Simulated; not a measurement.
# C4H13B2N at 2 levels of theory: results, times and hardware

C4H13B2N (SMILES BCBNC(C)C) has 20 atoms, and is taken here as neutral and with spin multiplicity 1. A run at the r²SCAN-D4/def2-SVP level (163 basis functions) took 4.5 s, on 2 threads of an Arm Neoverse V2.

Neighbour distances include: C–N 1.45 Å, C–C 1.53 Å, B–N 1.38 Å, B–C 1.55 to 1.60 Å. Single points, computed with an electronic-structure code. Hardware for each run: 2 threads of an Arm Neoverse V2.

| Method | Basis | Energy (hartree) | Wall time | Notes |
| --- | --- | --- | --- | --- |
| r²SCAN-D4 | def2-SVP (163 functions) | −264.36483 | 4.5 s | no search from other starts |
| HF | STO-3G (48 functions) | −259.74607 | 0.30 s |  |

No ratio is drawn from the two times, since the runs differ in settings.

The r²SCAN-D4/def2-SVP run was launched with `dft run input.yaml --threads 2 --pin off --max-ram 5220MiB --events-out events.jsonl --progress --plain --runs-dir runs`.

Times are wall-clock times, each measured once on a shared host, where other jobs can slow it. The program was a development build of December 2026, and later builds may differ in speed. Unless noted, its times include a search for a lower state from other starts. Results belong to these settings; their convergence is not shown here.
